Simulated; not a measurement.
# What PBE and r²SCAN cost for LaAgS2

The system is a crystal of composition LaAgS2. A run at the r²SCAN level (8 atoms, 6×6×6 k mesh) finished in 27 s, on 2 threads of an Arm Neoverse V2. Every run below took under five minutes.

Cell: 8 atoms, space group I4_1/amd, edges of 7.348 Å, angles of 134.6°, 134.6° and 66.1°, 24.73 Å³ per atom. Single points with forces, stress and bands on a path, computed with an electronic-structure code. Settings: a 6×6×6 k mesh; no spin polarisation. Hardware for each run: 2 threads of an Arm Neoverse V2.

| Method | Basis | Gap (eV) | Pressure (GPa) | Largest force (eV/Å) | Wall time |
| --- | --- | --- | --- | --- | --- |
| PBE | PAW, 420 eV | 0.66 | 0.2 | 0.042 | 13 s |
| r²SCAN | PAW, 500 eV | 1.12 | 0.0 | 0.002 | 27 s |

No cost ratio is given, since the runs differ in settings.

Starting cell: 8 atoms, space group I4_1/amd, edges of 7.008 Å, angles of 132.5°, 132.5° and 69.4°, 22.94 Å³ per atom. Relaxation of cell and atoms, run with an electronic-structure code. Settings: plane waves to 500 eV with PAW; a 6×6×6 k mesh; no spin polarisation. r²SCAN+rVV10 took 1.9 min on 4 threads of an Arm Neoverse V1. Result: relaxed volume 23.87 Å³/atom, gap 1.34 eV.

The r²SCAN run was launched with `dft run input.yaml --threads 2 --pin off --max-ram 3686MiB --backend cpu --events-out ev --progress --plain --runs-dir out`.

Times are wall-clock times, each measured once on a shared host, where other jobs can slow it. The program was a development build of December 2026, and later builds may differ in speed. Gaps are read on the k mesh, which can miss the band edges. The results hold for the settings shown, and need not be converged.
